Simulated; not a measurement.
The cost of calculations on C3H7BNP

C3H7BNP (SMILES N#CC=C[BH2-][PH3+]) has 13 atoms, and is taken here as neutral and with spin multiplicity 1. A run at the r²SCAN-D4/def2-SVP level (123 basis functions) took 2.5 s, on 2 threads of an AMD EPYC 7R43 (Zen 3).

Neighbour distances include: B–P 1.93 Å, C–N 1.15 Å, C–C 1.34 to 1.41 Å, B–C 1.60 Å. Single points, computed with an electronic-structure code. Each one ran with 2 threads of an AMD EPYC 7R43 (Zen 3).

Method     Basis                     Energy (hartree)  Wall time  Notes
r²SCAN-D4  def2-SVP (123 functions)  −539.02002        2.5 s      no search from other starts
HF         STO-3G (41 functions)     −531.24740        0.30 s

No ratio is drawn from the two times, since the runs differ in settings.

The r²SCAN-D4/def2-SVP run was launched with:
    dft run input.yaml --threads 2 --pin off --max-ram 4350MiB --events-out events.jsonl --progress --plain --runs-dir runs

Each time is the wall time of a single run on a host shared with other jobs, which makes it rough. The program was a development build of December 2026, and later builds may differ in speed. Unless noted, its times include a search for a lower state from other starts. The results hold for the settings shown, and need not be converged.
